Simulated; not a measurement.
# What PBE and PBE0 cost for AgI2

AgI2 has 3 atoms, and is taken here with a charge of +1 and with spin multiplicity 3, which need not be its ground state. A run at the PBE0-D4/def2-TZVP level (140 basis functions) took 9.0 s, on 4 threads of an Intel Xeon 6975P-C (Granite Rapids). Every run below took under a minute.

Neighbour distances: Ag–I 2.57 Å. Single points, computed with an electronic-structure code. Settings: def2-TZVP (140 functions); unrestricted; no search from other starts; core potential. Each run used 4 threads of an Intel Xeon 6975P-C (Granite Rapids).
- PBE-D4 (started from an earlier run): 1.4 s; energy −742.14662 hartree
- r²SCAN-D4 (started from an earlier run): 11 s; energy −742.43004 hartree
- PBE0-D4: 9.0 s; energy −742.16657 hartree

No ratio to PBE-D4 is drawn for r²SCAN-D4 or PBE0-D4, because of different settings or a start from an earlier run.

The PBE0-D4 run was launched with `dft run in.yaml --threads 4 --pin off --events-out ev --progress --plain --max-ram 3916MiB`.

Each time is the wall time of a single run on a host shared with other jobs, which makes it rough. The times of the program are those of a development build of December 2026. The results hold for the settings shown, and need not be converged.
